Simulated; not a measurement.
# How long does CCSD(T) take for C4H5Cl?

C4H5Cl (SMILES CC1=C(Cl)C1) has 10 atoms, and is taken here as neutral and with spin multiplicity 1. A run at the CCSD(T)/def2-TZVPP level (236 basis functions) took 1.7 min, on 4 threads of an Arm Neoverse V1. Every run below took under five minutes.

Neighbour distances: C–Cl 1.68 Å, C–C 1.29 to 1.52 Å, C–H 1.09 Å. Single points, run with an electronic-structure code. Each one ran with 4 threads of an Arm Neoverse V1.

| Method | Basis | Energy (hartree) | Correlation energy (hartree) | HOMO–LUMO gap (eV) | Dipole (D) | Wall time | Notes |
| --- | --- | --- | --- | --- | --- | --- | --- |
| PBE-D4 | def2-TZVPP (236 functions) | −615.22994 | – | 4.99 | 1.64 | 2.1 s | also forces |
| r²SCAN-D4 | def2-TZVPP (236 functions) | −615.49092 | – | 5.41 | 1.73 | 3.9 s | also forces |
| B3LYP-D4 | def2-TZVPP (236 functions) | −615.64627 | – | 6.73 | 1.67 | 3.8 s | also forces |
| PBE0-D4 | def2-TZVPP (236 functions) | −615.28199 | – | 7.16 | – | 2.4 s |  |
| ωB97X-V | def2-TZVPP (236 functions) | −615.50173 | – | 11.69 | – | 6.5 s |  |
| B2PLYP | def2-TZVPP (236 functions) | −615.34007 | – | – | – | 4.5 s | 9 frozen orbitals |
| MP2 | def2-QZVPP (448 functions) | −614.77595 | −0.90203 | – | – | 18 s | 9 frozen orbitals |
| CCSD(T) | def2-TZVPP (236 functions) | −614.77686 | −0.92234 | – | – | 1.7 min | 9 frozen orbitals |

At the same numerical settings on the same kind of machine, r²SCAN-D4/def2-TZVPP took about 1.9 times as long as PBE-D4/def2-TZVPP, and B3LYP-D4/def2-TZVPP about 1.8 times. No ratio to PBE-D4/def2-TZVPP is drawn for the other higher levels, since the runs differ in settings.

The CCSD(T)/def2-TZVPP run was launched with `dft run in.yaml --threads 4 --pin off --events-out ev --progress --plain --max-ram 10444MiB`.

Each time is the wall time of a single run on a host shared with other jobs, which makes it rough. The times of the program are those of a development build of December 2026. Unless noted, its times include a search for a lower state from other starts. The results hold for the settings shown, and need not be converged.
